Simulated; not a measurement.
# The cost of calculations on SnH2O2F2

SnH2O2F2 has 7 atoms, and is taken here with a charge of +1 and with spin multiplicity 2. A run at the PBE0/def2-TZVPD level (234 basis functions) took 46 s, on 2 threads of an Arm Neoverse V1. Every run below took under a minute.

Neighbour distances: Sn–F 1.92 Å, Sn–O 1.95 Å, O–H 0.97 Å. Single point, run with an electronic-structure code. Settings: def2-TZVPD (234 functions); unrestricted; core potential. PBE0 took 46 s on 2 threads of an Arm Neoverse V1. Result: energy −565.10530 hartree.

Another geometry was used too. Neighbour distances: Sn–F 1.90 Å, Sn–O 1.92 Å, O–H 0.96 Å. Single point with forces, run with an electronic-structure code. Settings: x2c-TZVPPall (212 functions); unrestricted. RPBE-D3(BJ)-ATM took 11 s on 4 threads of an Intel Xeon 6975P-C (Granite Rapids). Result: energy −6528.02658 hartree.

The PBE0/def2-TZVPD run was launched with `dft run input.yaml --threads 2 --pin off --max-ram 5220MiB --events-out events.jsonl --progress --plain --runs-dir runs`.

Times are wall-clock times, each measured once on a shared host, where other jobs can slow it. The times of the program are those of a development build of December 2026. Unless noted, its times include a search for a lower state from other starts. The results hold for the settings shown, and need not be converged.
